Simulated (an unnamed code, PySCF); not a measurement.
# LaN3H6: results and run times by method

LaN3H6 has 10 atoms, and is taken here as neutral and with spin multiplicity 1. A run at the ωB97M-V/def2-TZVPP level (233 basis functions) needed 1.7 min in PySCF, on 2 threads of an Arm Neoverse V1.

Neighbour distances at the start: La–N 2.31 to 2.32 Å, La–H 2.95 Å, N–H 1.02 Å. Geometry optimisation, run with the unnamed code. Settings: def2-SVP (104 functions); no search from other starts; core potential; r²SCAN-D4. Result: energy −199.31997 hartree, HOMO–LUMO gap 3.37 eV, dipole 1.37 D.

Another geometry was used too. Neighbour distances: La–N 2.31 Å, La–H 2.97 Å, N–H 1.02 Å. Single point, computed with PySCF 2.14.0. Settings: def2-TZVPP (233 functions); density fitting; core potential. ωB97M-V took 1.7 min on 2 threads of an Arm Neoverse V1. Result: energy −199.45145 hartree, HOMO–LUMO gap 8.27 eV, dipole 1.67 D.

The ωB97M-V/def2-TZVPP run was launched with `python input.py`.

Each time is the wall time of a single run on a shared host, where other jobs can slow it. The results hold for the settings shown, and need not be converged.
